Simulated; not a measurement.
# BeZn11O12 at 2 levels of theory: results, times and hardware

The system is a periodic cell of composition BeZn11O12. A run at the HSE06 level (96 atoms, 1×1×1 k mesh) took 28 s, on one NVIDIA GB200 GPU and 8 threads of an Arm Neoverse V2. Every run below took under a minute.

Cell: 96 atoms, space group P1, edges of 9.562, 11.012 and 10.269 Å, angles of 90°, 11.26 Å³ per atom. Single point with forces, populations and analysis of states, computed with an electronic-structure code. Settings: plane waves to 420 eV with PAW; a 1×1×1 k mesh; no spin polarisation. HSE06 took 28 s on one NVIDIA GB200 GPU and 8 threads of an Arm Neoverse V2. Result: gap 2.83 eV, largest force 0.093 eV/Å.

Starting cell: 96 atoms, space group P1, edges of 9.545, 11.021 and 10.278 Å, angles of 90°, 11.26 Å³ per atom. Relaxation of the atoms and part of the cell, run with an electronic-structure code. Further output: populations. Settings: plane waves to 420 eV with PAW; a 1×1×1 shifted k mesh; no spin polarisation; symmetry off. PBEsol took 6.7 s on one NVIDIA GB200 GPU and 8 threads of an Arm Neoverse V2. Result: relaxed volume 11.26 Å³/atom, gap 1.95 eV.

The HSE06 run was launched with `dft run in.yaml --threads 8 --pin off --max-ram 118750MiB --runs-dir r --events-out ev --progress --plain --backend cuda --devices 0, --max-vram 170GiB`.

Times are wall-clock times, each measured once on a host shared with other jobs, which makes it rough. Other jobs may have used the GPU too. The times of the program are those of a development build of December 2026. Gaps are read on the k mesh, which can miss the band edges. The results hold for the settings shown, and need not be converged.
